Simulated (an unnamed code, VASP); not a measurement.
# What HSE06 cost for Ti22Bi2O48

The system is a supercell of composition Ti22Bi2O48. A run at the HSE06 level (72 atoms, 1×1×1 shifted k mesh) finished in 26 s in the unnamed code, on one NVIDIA GB300 GPU and 8 threads of an Arm Neoverse V2.

Cell: 72 atoms, edges of 9.183, 9.183 and 8.817 Å, angles of 90°, 10.33 Å³ per atom. Single point with forces, populations and analysis of states, computed with the unnamed code. Settings: plane waves to 420 eV with PAW; a 1×1×1 shifted k mesh; no spin polarisation; symmetry off. HSE06 took 26 s on one NVIDIA GB300 GPU and 8 threads of an Arm Neoverse V2. Result: gap 1.96 eV, largest force 0.630 eV/Å.

The forces show that the atoms are well away from equilibrium.

Cell: 72 atoms, edges of 9.183, 9.183 and 8.817 Å, angles of 90°, 10.33 Å³ per atom. Its atoms' positions may differ from those above. Single point with forces, populations and analysis of states, computed with the unnamed code. Settings: plane waves to 500 eV with PAW; a 1×1×1 shifted k mesh; no spin polarisation; symmetry off. r²SCAN took 4.7 s on one NVIDIA GB300 GPU and 8 threads of an Arm Neoverse V2. Result: gap 0.87 eV, largest force 0.286 eV/Å.

Cell: 72 atoms, edges of 9.183, 9.183 and 8.817 Å, angles of 90°, 10.33 Å³ per atom. Its atoms' positions may differ from those above. Single point with forces, stress and fields on a grid, run with VASP 6.6.1. Settings: plane waves to 520 eV with PAW (Bi_d, O, Ti_sv); a 1×1×1 shifted k mesh; no spin polarisation; symmetry off. PBEsol result: gap 0.94 eV, pressure 8.9 GPa, largest force 0.145 eV/Å.

The HSE06 run was launched with `dft run in.yaml --threads 8 --pin off --max-ram 118750MiB --runs-dir r --events-out ev --progress --plain --backend cuda --devices 0,`.

Times are wall-clock times, each measured once on a shared host, where other jobs can slow it. Other jobs may have used the GPU too. The unnamed code was a development build of December 2026, and later builds may differ in speed. Gaps lie between the cell's highest filled and lowest empty level on the k mesh. The 1×1×1 mesh is coarse, and a denser one would cost more. The results hold for the settings shown, and need not be converged.
